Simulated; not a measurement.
# CH5FO2SSi at 11 levels of theory: results, times and hardware

CH5FO2SSi (SMILES CS[Si](O)(O)F) has 11 atoms, and is taken here as neutral and with spin multiplicity 1. A run at the CCSD(T)/def2-TZVPP level (278 basis functions) took 6.3 min, on 4 threads of an Arm Neoverse V2. Every run below took under ten minutes.

Neighbour distances include: Si–S 2.10 Å, Si–F 1.60 Å, C–S 1.82 Å, Si–O 1.62 to 1.63 Å. Single points, computed with an electronic-structure code. Hardware for each run: 4 threads of an Arm Neoverse V2.

| Method | Basis | Energy (hartree) | Correlation energy (hartree) | HOMO–LUMO gap (eV) | Dipole (D) | Wall time | Notes |
| --- | --- | --- | --- | --- | --- | --- | --- |
| LDA | def2-TZVPP (278 functions) | −974.84826 | – | 5.25 | – | 1.6 s |  |
| BLYP-D4 | def2-TZVPP (278 functions) | −979.41774 | – | 5.26 | – | 2.7 s |  |
| B97M-V | def2-TZVPP (278 functions) | −979.20422 | – | 5.95 | – | 11 s |  |
| r²SCAN-D4 | def2-TZVPP (278 functions) | −979.27492 | – | 5.95 | 1.08 | 6.0 s | also forces |
| CAM-B3LYP-D4 | def2-TZVPP (278 functions) | −979.39744 | – | 9.82 | – | 4.7 s |  |
| HSE06-D4 | def2-TZVPP (278 functions) | −978.87584 | – | 6.76 | – | 4.4 s |  |
| PBE0-D4 | def2-TZVPP (278 functions) | −978.90323 | – | 7.54 | – | 3.8 s |  |
| B2PLYP | def2-TZVPP (278 functions) | −979.03158 | – | – | – | 7.0 s | 14 frozen orbitals |
| MP2 | def2-QZVPP (518 functions) | −978.11419 | −1.29438 | – | – | 32 s | 14 frozen orbitals |
| RPA@PBE | def2-TZVPP (278 functions) | −978.57910 | −1.86874 | – | – | 7.0 s | 14 frozen orbitals |
| CCSD(T) | def2-TZVPP (278 functions) | −978.05626 | −1.27142 | – | – | 6.3 min | 14 frozen orbitals |

With matching settings and hardware, B2PLYP/def2-TZVPP took about 4.5 times as long as LDA/def2-TZVPP, RPA@PBE/def2-TZVPP about 4.5 times and CCSD(T)/def2-TZVPP about 240 times. No ratio to LDA/def2-TZVPP is drawn for r²SCAN-D4/def2-TZVPP or MP2/def2-QZVPP, since the runs differ in settings.

The CCSD(T)/def2-TZVPP run was launched with `dft run in.yaml --threads 4 --pin off --events-out ev --progress --plain --max-ram 10444MiB`.

Each time is the wall time of a single run on a host shared with other jobs, which makes it rough. The program was a development build of December 2026, and later builds may differ in speed. Unless noted, its times include a search for a lower state from other starts. The results hold for the settings shown, and need not be converged.
